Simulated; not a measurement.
# What r²SCAN and PBE0 cost for Si2H5F3

Si2H5F3 has 10 atoms, and is taken here as neutral and with spin multiplicity 1. A geometry optimisation at the PBE0/def2-SVP level (103 basis functions) needed 57 s, on 2 threads of an Arm Neoverse N1. Every run below took under five minutes.

Neighbour distances at the start: Si–F 1.60 Å, Si–H 1.47 to 1.49 Å. No bond of normal length joins SiHF3 and SiH4, which come within 2.13 Å. Geometry optimisation, computed with an electronic-structure code. Settings: def2-SVP (103 functions). PBE0 took 57 s on 2 threads of an Arm Neoverse N1. Result: energy −880.72131 hartree, dipole 1.73 D.

Neighbour distances at the start: Si–F 1.59 Å, Si–H 1.47 to 1.49 Å. No bond of normal length joins SiHF3 and SiH4, which come within 2.13 Å. Geometry optimisation, computed with an electronic-structure code. Settings: 6-31G* (93 functions). r²SCAN-D4 took 72 s on 2 threads of an Arm Neoverse V1. Result: energy −881.46624 hartree, dipole 1.45 D.

The PBE0/def2-SVP run was launched with `dft run input.yaml --threads 2 --pin off --max-ram 3072MiB --backend cpu --events-out ev --progress --plain --runs-dir out`.

Times are wall-clock times, each measured once on a host shared with other jobs, which makes it rough. The program was a development build of December 2026, and later builds may differ in speed. Unless noted, its times include a search for a lower state from other starts. The results hold for the settings shown, and need not be converged.
